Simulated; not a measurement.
# C5H5F3 at 2 levels of theory: results, times and hardware

C5H5F3 (SMILES FC1C=CC(F)C1F) has 13 atoms, and is taken here as neutral and with spin multiplicity 3, which need not be its ground state. A run at the MP2/def2-TZVP level (278 basis functions) needed 14 s, on 4 threads of an Arm Neoverse V1.

Neighbour distances: C–F 1.37 to 1.38 Å, C–C 1.33 to 1.53 Å, C–H 1.08 to 1.10 Å. Single point, run with an electronic-structure code. Settings: def2-TZVP (278 functions); unrestricted. MP2 (8 frozen orbitals) took 14 s on 4 threads of an Arm Neoverse V1. Result: energy −492.08456 hartree, correlation energy −1.47579 hartree.

Another geometry was used too. Neighbour distances: C–F 1.32 to 1.38 Å, C–C 1.29 to 1.58 Å, C–H 1.04 to 1.14 Å. The geometry need not be a minimum. Single point with forces, computed with an electronic-structure code. Settings: 6-31G (82 functions); unrestricted. BHLYP took 8.0 s on 4 threads of an Arm Neoverse V1. Result: energy −492.47560 hartree, dipole 2.95 D.

The MP2/def2-TZVP run was launched with `dft run in.yaml --threads 4 --pin off --events-out ev --progress --plain --max-ram 11315MiB`.

Each time is the wall time of a single run on a host shared with other jobs, which makes it rough. The program was a development build of December 2026, and later builds may differ in speed. Unless noted, its times include a search for a lower state from other starts. Results belong to these settings; their convergence is not shown here.
